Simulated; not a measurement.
# What PBEsol and r²SCAN cost for Ta2SbN3

The system is a crystal of composition Ta2SbN3. A relaxation of cell and atoms at the r²SCAN level (12 atoms, 6×6×6 k mesh) finished in 4.2 min, on 2 threads of an Intel Xeon 6975P-C (Granite Rapids). Every run below took under five minutes.

Starting cell: 12 atoms, space group P3, edges of 5.403, 5.403 and 6.045 Å, angles of 90°, 90° and 120°, 12.74 Å³ per atom. Relaxation of cell and atoms, computed with an electronic-structure code. Further output: fields on a grid. Settings: plane waves to 500 eV with PAW; a 6×6×6 k mesh; no spin polarisation. r²SCAN took 4.2 min on 2 threads of an Intel Xeon 6975P-C (Granite Rapids). Result: relaxed volume 12.64 Å³/atom, no gap.

Starting cell: 12 atoms, space group P3, edges of 5.394, 5.394 and 5.961 Å, angles of 90°, 90° and 120°, 12.51 Å³ per atom. Relaxation of cell and atoms, run with an electronic-structure code. Settings: plane waves to 420 eV with PAW; a 6×6×6 k mesh; no spin polarisation. PBEsol took 3.0 min on 2 threads of an Intel Xeon Platinum 8259CL (Cascade Lake). Result: relaxed volume 12.46 Å³/atom, no gap.

The r²SCAN run was launched with `dft run input.yaml --threads 2 --pin off --max-ram 5120MiB --backend cpu --events-out ev --progress --plain --runs-dir out`.

Times are wall-clock times, each measured once on a shared host, where other jobs can slow it. The times of the program are those of a development build of December 2026. The results hold for the settings shown, and need not be converged.
